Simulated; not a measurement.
# Timings for C2H9BOSi: BLYP and r²SCAN

C2H9BOSi (SMILES CBCO[SiH3]) has 14 atoms, and is taken here as neutral and with spin multiplicity 1. A geometry optimisation at the r²SCAN-D4/6-31G level (67 basis functions) took 29 s, on 2 threads of an Arm Neoverse V2. Every run below took under a minute.

Neighbour distances at the start include: Si–O 1.69 Å, C–O 1.36 Å, B–C 1.54 to 1.59 Å, Si–H 1.43 to 1.52 Å. Geometry optimisations, computed with an electronic-structure code. Settings: 6-31G (67 functions).
- BLYP (no search from other starts): 22 s on 1 thread of an Arm Neoverse V2; energy −470.99979 hartree, dipole 1.00 D
- r²SCAN-D4 (unrestricted): 29 s on 2 threads of an Arm Neoverse V2; energy −470.95058 hartree, dipole 1.07 D

No ratio is drawn from the two times, since the runs differ in hardware and settings.

The r²SCAN-D4 run was launched with `dft run input.yaml --threads 2 --pin off --max-ram 3072MiB --backend cpu --events-out ev --progress --plain --runs-dir out`.

Times are wall-clock times, each measured once on a host shared with other jobs, which makes it rough. The program was a development build of December 2026, and later builds may differ in speed. Unless noted, its times include a search for a lower state from other starts. Results belong to these settings; their convergence is not shown here.
